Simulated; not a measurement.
# The cost of calculations on Nb2GeC

The system is a crystal of composition Nb2GeC. A relaxation of cell and atoms at the r²SCAN level (8 atoms, 15×15×4 k mesh) took 4.6 min, on 1 thread of an Arm Neoverse V2. Every run below took under five minutes.

Starting cell: 8 atoms, space group P6_3/mmc, edges of 3.279, 3.279 and 12.463 Å, angles of 90°, 90° and 120°, 14.50 Å³ per atom. Relaxations of cell and atoms, run with an electronic-structure code. Settings: a 15×15×4 k mesh; no spin polarisation. Each run used 1 thread of an Arm Neoverse V2.
- PBE (plane waves to 420 eV with PAW): 2.3 min; relaxed volume 14.47 Å³/atom, no gap
- r²SCAN (plane waves to 500 eV with PAW): 4.6 min; relaxed volume 14.36 Å³/atom, no gap

No ratio is drawn from the two times, since the runs differ in settings.

The r²SCAN run was launched with `dft run input.yaml --threads 1 --pin off --max-ram 2560MiB --backend cpu --events-out ev --progress --plain --runs-dir out`.

Each time is the wall time of a single run on a shared host, where other jobs can slow it. The program was a development build of December 2026, and later builds may differ in speed. The results hold for the settings shown, and need not be converged.
